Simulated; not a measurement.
# How long does CCSD(T) take for GaBNH3F?

GaBNH3F (SMILES [H][Ga-2]=[NH+]BF) has 7 atoms, and is taken here with a charge of −1 and with spin multiplicity 1. A run at the CCSD(T)/def2-SVPD level (125 basis functions) finished in 7.2 s, on 2 threads of an Intel Xeon 6975P-C (Granite Rapids). Every run below took under ten seconds.

Neighbour distances include: Ga–N 2.02 Å, B–F 1.39 Å, B–N 1.38 Å, Ga–H 1.72 Å. Single points, run with an electronic-structure code. Each one ran with 2 threads of an Intel Xeon 6975P-C (Granite Rapids).

| Method | Basis | Energy (hartree) | Correlation energy (hartree) | HOMO–LUMO gap (eV) | Wall time | Notes |
| --- | --- | --- | --- | --- | --- | --- |
| PBE0 | def2-TZVPD (195 functions) | −2105.85919 | – | 3.72 | 2.5 s | also forces |
| MP2 | def2-TZVPPD (219 functions) | −2104.55667 | −0.79879 | – | 3.3 s | 12 frozen orbitals |
| CCSD(T) | def2-SVPD (125 functions) | −2104.02453 | −0.72511 | – | 7.2 s | 12 frozen orbitals |

No ratio to PBE0/def2-TZVPD is drawn for MP2/def2-TZVPPD or CCSD(T)/def2-SVPD, since the runs differ in settings.

The CCSD(T)/def2-SVPD run was launched with `dft run input.yaml --threads 2 --pin off --max-ram 4350MiB --events-out events.jsonl --progress --plain --runs-dir runs`.

Times are wall-clock times, each measured once on a host shared with other jobs, which makes it rough. The times of the program are those of a development build of December 2026. Unless noted, its times include a search for a lower state from other starts. Results belong to these settings; their convergence is not shown here.
